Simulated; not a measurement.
# Ge2Br4: results and run times by method

Ge2Br4 has 6 atoms, and is taken here with a charge of +1 and with spin multiplicity 2. A run at the RPA@PBE/def2-SVP level (192 basis functions) took 9.5 s, on 4 threads of an Intel Xeon Platinum 8488C (Sapphire Rapids), building on an earlier run.

Neighbour distances: Ge–Br 2.30 to 2.62 Å. Single points, computed with an electronic-structure code. Settings: unrestricted; no search from other starts. Each one ran with 4 threads of an Intel Xeon Platinum 8488C (Sapphire Rapids).

| Method | Basis | Energy (hartree) | Correlation energy (hartree) | Wall time | Notes |
| --- | --- | --- | --- | --- | --- |
| PBE-D4 | def2-SVP (192 functions) | −14446.60060 | – | 3.8 s | started from an earlier run; also forces |
| r²SCAN-D4 | def2-SVP (192 functions) | −14448.70859 | – | 8.0 s | started from an earlier run |
| HF | def2-mTZVP (216 functions) | −14440.28009 | – | 15 s | also forces |
| B3LYP-D4 | def2-SVP (192 functions) | −14448.96199 | – | 8.5 s | started from an earlier run |
| HSE06-D4 | def2-SVP (192 functions) | −14447.06409 | – | 9.5 s | started from an earlier run |
| PBE0-D4 | def2-SVP (192 functions) | −14447.04274 | – | 5.5 s | started from an earlier run |
| MP2 | def2-SVP (192 functions) | −14439.82752 | −1.32039 | 12 s | 54 frozen orbitals; started from an earlier run |
| RPA@PBE | def2-SVP (192 functions) | −14440.29758 | −1.89451 | 9.5 s | 54 frozen orbitals; started from an earlier run |

No ratio to PBE-D4/def2-SVP is drawn for the higher levels, since the runs differ in settings.

The RPA@PBE/def2-SVP run was launched with `dft run in.yaml --threads 4 --pin off --events-out ev --progress --plain --max-ram 4787MiB`.

Times are wall-clock times, each measured once on a host shared with other jobs, which makes it rough. The program was a development build of December 2026, and later builds may differ in speed. Results belong to these settings; their convergence is not shown here.
